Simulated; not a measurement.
# CH4AlClZn at 2 levels of theory: results, times and hardware

CH4AlClZn has 8 atoms, and is taken here as neutral and with spin multiplicity 3, which need not be its ground state. A run at the PBE0/def2-TZVPD level (213 basis functions) finished in 66 s, on 1 thread of an Intel Xeon at 2.5 GHz (Skylake/Cascade Lake). Every run below took under five minutes.

Neighbour distances include: Zn–Al 2.63 Å, Al–Cl 2.16 Å, Al–C 1.97 Å, Al–H 1.59 Å. Single point, computed with an electronic-structure code. Settings: def2-TZVPD (213 functions); unrestricted. PBE0 took 66 s on 1 thread of an Intel Xeon at 2.5 GHz (Skylake/Cascade Lake). Result: energy −2521.96951 hartree.

Another geometry was used too. Neighbour distances include: Zn–Al 2.51 Å, Al–Cl 2.06 Å, Al–C 1.99 Å, Al–H 1.55 Å. Single point, computed with an electronic-structure code. Settings: def2-SVP (101 functions); unrestricted; no search from other starts. r²SCAN-D4 took 11 s on 1 thread of an Intel Xeon at 2.5 GHz (Skylake/Cascade Lake). Result: energy −2521.89316 hartree.

The PBE0/def2-TZVPD run was launched with `dft run input.yaml --threads 1 --pin off --max-ram 2610MiB --events-out events.jsonl --progress --plain --runs-dir runs`.

Times are wall-clock times, each measured once on a shared host, where other jobs can slow it. The program was a development build of December 2026, and later builds may differ in speed. Unless noted, its times include a search for a lower state from other starts. The results hold for the settings shown, and need not be converged.
